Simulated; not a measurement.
# How long does CCSD(T) take for C2H6FO?

C2H6FO (SMILES [OH2+]CCF) has 10 atoms, and is taken here with a charge of +1 and with spin multiplicity 1. A run at the CCSD(T)/def2-TZVP level (160 basis functions) took 25 s, on 2 threads of an Intel Xeon Platinum 8488C (Sapphire Rapids). Every run below took under a minute.

Neighbour distances include: C–F 1.38 Å, C–O 1.50 Å, C–C 1.51 Å, O–H 0.98 to 0.99 Å. Single points, computed with an electronic-structure code. Each one ran with 2 threads of an Intel Xeon Platinum 8488C (Sapphire Rapids).

| Method | Basis | Energy (hartree) | Correlation energy (hartree) | HOMO–LUMO gap (eV) | Wall time | Notes |
| --- | --- | --- | --- | --- | --- | --- |
| PBE0 | def2-TZVPD (208 functions) | −254.40944 | – | 9.51 | 3.6 s | also forces |
| CCSD(T) | def2-TZVP (160 functions) | −254.21490 | −0.87224 | – | 25 s | 4 frozen orbitals |

No ratio is drawn from the two times, since the runs differ in settings.

Another geometry was used too. Neighbour distances include: C–F 1.38 Å, C–O 1.47 Å, C–C 1.52 Å, O–H 0.98 to 0.99 Å. Single point, computed with an electronic-structure code. Settings: def2-SVP (86 functions); no search from other starts. r²SCAN-D4 took 0.83 s on 2 threads of an Intel Xeon Platinum 8488C (Sapphire Rapids). Result: energy −254.24441 hartree.

The CCSD(T)/def2-TZVP run was launched with `dft run input.yaml --threads 2 --pin off --max-ram 4350MiB --events-out events.jsonl --progress --plain --runs-dir runs`.

Times are wall-clock times, each measured once on a shared host, where other jobs can slow it. The program was a development build of December 2026, and later builds may differ in speed. Unless noted, its times include a search for a lower state from other starts. The results hold for the settings shown, and need not be converged.
